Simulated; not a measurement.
# What PBE and HSE06 cost for SnO

The system is a slab of composition SnO. A run at the HSE06 level (2 atoms, 6×6×1 k mesh) finished in 46 s, on one NVIDIA H100 GPU and 2 threads of an AMD EPYC 7R13 (Zen 3).

Cell: 2 atoms, edges of 3.302, 3.302 and 25.803 Å, angles of 90°, 90° and 120°. Single points with forces, stress and bands on a path, computed with an electronic-structure code. Settings: no spin polarisation.

| Method | Basis | k mesh | Gap (eV) | Largest force (eV/Å) | Wall time | Hardware | Notes |
| --- | --- | --- | --- | --- | --- | --- | --- |
| PBE | PAW, 420 eV | 12×12×1 | 1.63 | 0.425 | 4.9 s | 2 threads, AMD EPYC 7R13 (Zen 3) |  |
| r²SCAN | PAW, 500 eV | 12×12×1 | 1.88 | 0.003 | 9.4 s | 2 threads, AMD EPYC 7R13 (Zen 3) |  |
| HF | PAW, 420 eV | 6×6×1 | 7.21 | 1.150 | 52 s | 1 × NVIDIA H100 + 2 threads, AMD EPYC 7R13 (Zen 3) |  |
| HSE06 | PAW, 420 eV | 6×6×1 | 2.18 | 0.192 | 46 s | 1 × NVIDIA H100 + 2 threads, AMD EPYC 7R13 (Zen 3) |  |
| PBE0 | PAW, 420 eV | 6×6×1 | 2.86 | 0.205 | 37 s | 1 × NVIDIA H100 + 2 threads, AMD EPYC 7R13 (Zen 3) | also fields on a grid |

No ratio to PBE is drawn for r²SCAN, HSE06 or PBE0, since the runs differ in hardware or settings.

Another structure of this composition, at the start: 2 atoms, edges of 3.358, 3.358 and 24.600 Å, angles of 90°, 90° and 120°. Relaxations of the atoms and part of the cell, run with an electronic-structure code. Further output: fields on a grid. Settings: a 12×12×1 k mesh; no spin polarisation. Hardware for each run: one NVIDIA H100 GPU and 2 threads of an AMD EPYC 7R13 (Zen 3).

| Method | Basis | Gap (eV) | Wall time |
| --- | --- | --- | --- |
| LDA | PAW, 420 eV | 1.57 | 26 s |
| r²SCAN | PAW, 500 eV | 1.88 | 20 s |

No cost ratio is given, since the runs differ in settings.

Starting cell: 2 atoms, edges of 3.302, 3.302 and 25.803 Å, angles of 90°, 90° and 120°. Relaxation of the atoms and part of the cell, run with an electronic-structure code. Further output: fields on a grid. Settings: plane waves to 420 eV with PAW; a 6×6×1 k mesh; no spin polarisation. HSE06 took 87 s on one NVIDIA H100 GPU and 2 threads of an AMD EPYC 7R13 (Zen 3). Result: gap 2.19 eV.

The r²SCAN (single point) run was launched with `dft run input.yaml --threads 2 --pin off --max-ram 29491MiB --backend cpu --events-out ev --progress --plain --runs-dir out`.

Times are wall-clock times, each measured once on a shared host, where other jobs can slow it. Other jobs may have used the GPU too. The times of the program are those of a development build of December 2026. Gaps lie between the cell's highest filled and lowest empty level on the k mesh. Results belong to these settings; their convergence is not shown here.
